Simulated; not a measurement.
# The cost of calculations on CH2OS2

CH2OS2 (SMILES O=CSS) has 6 atoms, and is taken here as neutral and with spin multiplicity 3, which need not be its ground state. A run at the r²SCANh-D3(BJ)/def2-TZVPP level (174 basis functions) finished in 13 s, on 2 threads of an Arm Neoverse V2. Every run below took under a minute.

Neighbour distances include: S–S 2.03 Å, C–S 1.78 Å, C–O 1.19 Å, S–H 1.35 Å. Single point with forces, run with an electronic-structure code. Settings: ANO-RCC-VTZP (156 functions); unrestricted. CAM-B3LYP took 26 s on 2 threads of an Arm Neoverse V2. Result: energy −913.07968 hartree, dipole 1.14 D.

Another geometry was used too. Neighbour distances include: S–S 1.86 Å, C–S 1.76 Å, C–O 1.23 Å, S–H 1.37 Å. The geometry need not be a minimum. Single point, computed with an electronic-structure code. Settings: def2-TZVPP (174 functions); unrestricted. r²SCANh-D3(BJ) took 13 s on 2 threads of an Arm Neoverse V2. Result: energy −910.71461 hartree.

The r²SCANh-D3(BJ)/def2-TZVPP run was launched with `dft run in.yaml --threads 2 --pin off --events-out ev --progress --plain --max-ram 4352MiB`.

Each time is the wall time of a single run on a shared host, where other jobs can slow it. The times of the program are those of a development build of December 2026. Unless noted, its times include a search for a lower state from other starts. The results hold for the settings shown, and need not be converged.
